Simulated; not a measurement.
# SnS: results and run times by method

The system is a periodic cell of composition SnS. A run at the r²SCANh level (32 atoms, 1×1×1 k mesh) needed 41 s, on 8 threads of an Arm Neoverse V2. Every run below took under a minute.

Cell: 32 atoms, space group Pnma, edges of 11.457, 8.049 and 8.905 Å, angles of 90°, 25.66 Å³ per atom. Single points, run with an electronic-structure code. Settings: no spin polarisation.

| Method | Basis | k mesh | Gap (eV) | Pressure (GPa) | Largest force (eV/Å) | Wall time | Hardware | Notes |
| --- | --- | --- | --- | --- | --- | --- | --- | --- |
| PBE | PAW (an earlier set), 420 eV | 1×1×1 shifted | 1.89 | – | – | 3.2 s | 8 threads, AMD EPYC 7R43 (Zen 3) |  |
| r²SCANh | PAW (an earlier set), 500 eV | 1×1×1 | – | −0.8 | 0.881 | 41 s | 8 threads, Arm Neoverse V2 | also forces and stress |

No cost ratio is given, since the runs differ in hardware and settings. At one k point in this cell, the results of r²SCANh may be off. The forces show that the atoms are well away from equilibrium.

The r²SCANh run was launched with `dft run input.yaml --threads 8 --pin off --max-ram 18841MiB --backend cpu --events-out ev --progress --plain --runs-dir out`.

Each time is the wall time of a single run on a host shared with other jobs, which makes it rough. The program was a development build of December 2026, and later builds may differ in speed. Gaps are read on the k mesh, which can miss the band edges. The 1×1×1 mesh is coarse, and a denser one would cost more. The results hold for the settings shown, and need not be converged.
